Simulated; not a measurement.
# How long does r²SCAN take for VZn2SbO6?

The system is a crystal of composition VZn2SbO6. A run at the r²SCAN level (20 atoms, 6×5×6 k mesh) finished in 3.6 min, on 1 thread of an Intel Xeon Platinum 8488C (Sapphire Rapids). Every run below took under five minutes.

Cell: 20 atoms, space group P2_1/m, edges of 5.290, 7.762 and 5.311 Å, angles of 90°, 90.9° and 90°, 10.90 Å³ per atom. Single points with forces, stress, populations and field gradients, computed with an electronic-structure code. Settings: a 6×5×6 k mesh; no spin polarisation. Hardware for each run: 1 thread of an Intel Xeon Platinum 8488C (Sapphire Rapids).
- PBE (plane waves to 420 eV with PAW): 1.8 min; no gap, pressure −1.3 GPa, largest force 1.311 eV/Å
- r²SCAN (plane waves to 500 eV with PAW): 3.6 min; no gap, pressure −8.9 GPa, largest force 0.882 eV/Å

No ratio is drawn from the two times, since the runs differ in settings. The forces show that the atoms are well away from equilibrium.

The r²SCAN run was launched with `dft run input.yaml --threads 1 --pin off --max-ram 2560MiB --backend cpu --events-out ev --progress --plain --runs-dir out`.

Each time is the wall time of a single run on a shared host, where other jobs can slow it. The program was a development build of December 2026, and later builds may differ in speed. The results hold for the settings shown, and need not be converged.
